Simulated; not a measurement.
# BSiH3OF2 at 2 levels of theory: results, times and hardware

BSiH3OF2 has 8 atoms, and is taken here with a charge of +1 and with spin multiplicity 2. A run at the revPBE0/pcseg-2 level (196 basis functions) took 8.0 s, on 2 threads of an Arm Neoverse V1. Every run below took under a minute.

Neighbour distances include: Si–O 1.65 Å, B–Si 2.04 Å, B–F 1.32 Å, Si–H 1.48 to 1.49 Å. Single points, run with an electronic-structure code. Hardware for each run: 2 threads of an Arm Neoverse V1.

| Method | Basis | Energy (hartree) | Wall time | Notes |
| --- | --- | --- | --- | --- |
| LC-ωPBE | def2-SVP (89 functions) | −590.20326 | 10 s | restricted open-shell |
| revPBE0 | pcseg-2 (196 functions) | −590.74845 | 8.0 s | unrestricted |

No ratio is drawn from the two times, since the runs differ in settings.

The revPBE0/pcseg-2 run was launched with `dft run in.yaml --threads 2 --pin off --events-out ev --progress --plain --max-ram 4352MiB`.

Times are wall-clock times, each measured once on a shared host, where other jobs can slow it. The times of the program are those of a development build of December 2026. Unless noted, its times include a search for a lower state from other starts. The results hold for the settings shown, and need not be converged.
